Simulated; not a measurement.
How long does CCSD(T) take for Cu3Cl3?

Cu3Cl3 has 6 atoms, and is taken here with a charge of +1 and with spin multiplicity 2. A run at the CCSD(T)/def2-SVP level (147 basis functions) finished in 3.5 min, on 4 threads of an Arm Neoverse V2, building on an earlier run. Every run below took under five minutes.

Neighbour distances: Cu–Cu 2.59 to 2.72 Å, Cu–Cl 2.17 to 2.19 Å. Single points, computed with an electronic-structure code. Settings: unrestricted; no search from other starts. Hardware for each run: 4 threads of an Arm Neoverse V2.

Method     Basis                      Energy (hartree)  Correlation energy (hartree)  Wall time  Notes
PBE-D4     def2-TZVP (246 functions)  −6300.91118       –                             26 s       started from an earlier run
r²SCAN-D4  def2-TZVP (246 functions)  −6302.07290       –                             74 s       started from an earlier run; also forces
HF         6-31G (120 functions)      −6294.29196       –                             11 s
B3LYP-D4   def2-TZVP (246 functions)  −6302.36793       –                             43 s       started from an earlier run
HSE06-D4   def2-TZVP (246 functions)  −6300.95967       –                             40 s       started from an earlier run
PBE0-D4    def2-TZVP (246 functions)  −6300.99080       –                             41 s       started from an earlier run
MP2        def2-TZVP (246 functions)  −6297.03711       −1.72325                      29 s       42 frozen orbitals; started from an earlier run
RPA@PBE    def2-TZVP (246 functions)  −6297.61927       −2.54664                      27 s       42 frozen orbitals; started from an earlier run
CCSD(T)    def2-SVP (147 functions)   −6295.45088       −1.27872                      3.5 min    42 frozen orbitals; started from an earlier run

No ratio to PBE-D4/def2-TZVP is drawn for the higher levels, because of different settings or a start from an earlier run. ⟨S²⟩ of the unrestricted determinant reaches 1.28, against 0.75 for a pure spin state. The T1 diagnostic reaches 0.057, so coupled cluster is less dependable here than usual.

The CCSD(T)/def2-SVP run was launched with:
    dft run in.yaml --threads 4 --pin off --events-out ev --progress --plain --max-ram 4787MiB

Times are wall-clock times, each measured once on a host shared with other jobs, which makes it rough. The program was a development build of December 2026, and later builds may differ in speed. The results hold for the settings shown, and need not be converged.
